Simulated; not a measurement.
# Si2Te4 at 9 levels of theory: results, times and hardware

Si2Te4 has 6 atoms, and is taken here with a charge of −1 and with spin multiplicity 2. A run at the RPA@PBE/def2-SVPD level (188 basis functions) took 19 s, on 4 threads of an Arm Neoverse V1, building on an earlier run.

Neighbour distances: Te–Te 2.89 to 3.42 Å, Si–Te 2.48 to 2.69 Å. Single points, computed with an electronic-structure code. Settings: unrestricted; no search from other starts. Hardware for each run: 4 threads of an Arm Neoverse V1.

| Method | Basis | Energy (hartree) | Correlation energy (hartree) | Wall time | Notes |
| --- | --- | --- | --- | --- | --- |
| LDA | def2-SVP (140 functions) | −1647.27151 | – | 2.0 s | core potential; started from an earlier run |
| PBE-D4 | def2-SVP (140 functions) | −1650.80608 | – | 4.5 s | core potential; started from an earlier run; also forces |
| r²SCAN-D4 | def2-SVP (140 functions) | −1651.46776 | – | 12 s | core potential; started from an earlier run |
| HF | STO-3G (126 functions) | −26759.82680 | – | 12 s |  |
| PBE0-D4 | def2-SVP (140 functions) | −1650.91319 | – | 5.5 s | core potential; started from an earlier run |
| ωB97X-V | def2-SVP (140 functions) | −1650.89003 | – | 25 s | core potential; started from an earlier run |
| B2PLYP | def2-SVP (140 functions) | −1649.69619 | – | 11 s | 26 frozen orbitals; core potential; started from an earlier run |
| MP2 | def2-SVPD (188 functions) | −1646.51470 | −0.69028 | 16 s | 26 frozen orbitals; core potential; started from an earlier run |
| RPA@PBE | def2-SVPD (188 functions) | −1646.84342 | −1.09976 | 19 s | 26 frozen orbitals; core potential; started from an earlier run |

No ratio to PBE-D4/def2-SVP is drawn for the higher levels, since the runs differ in settings. The highest filled level lies above zero in at least one run, where the extra charge is then held only by the finite basis.

The RPA@PBE/def2-SVPD run was launched with `dft run in.yaml --threads 4 --pin off --events-out ev --progress --plain --max-ram 4787MiB`.

Each time is the wall time of a single run on a shared host, where other jobs can slow it. The times of the program are those of a development build of December 2026. The results hold for the settings shown, and need not be converged.
